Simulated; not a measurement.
# CoPt3 at 2 levels of theory: results, times and hardware

The system is a crystal of composition CoPt3. A relaxation of cell and atoms at the r²SCAN level (4 atoms, 12×12×12 k mesh) finished in 6.2 min, on 1 thread of an Arm Neoverse V1. Every run below took under ten minutes.

Starting cell: 4 atoms, space group Pm-3m, edges of 3.874 Å, angles of 90°, 14.53 Å³ per atom. Relaxations of cell and atoms, run with an electronic-structure code. Further output: populations. Settings: a 12×12×12 k mesh; spin-polarised.
- PBE (plane waves to 420 eV with PAW): 2.3 min on 1 thread of an Arm Neoverse V2; relaxed volume 14.66 Å³/atom, no gap, net moment 2.97 μB
- r²SCAN (plane waves to 500 eV with PAW): 6.2 min on 1 thread of an Arm Neoverse V1; relaxed volume 14.50 Å³/atom, no gap, net moment 3.12 μB

No cost ratio is given, since the runs differ in hardware and settings.

The r²SCAN run was launched with `dft run input.yaml --threads 1 --pin off --max-ram 2560MiB --backend cpu --events-out ev --progress --plain --runs-dir out`.

Each time is the wall time of a single run on a shared host, where other jobs can slow it. The program was a development build of December 2026, and later builds may differ in speed. With spin, its times can include a search for a lower state. Some runs may not have reached the lowest state. The results hold for the settings shown, and need not be converged.
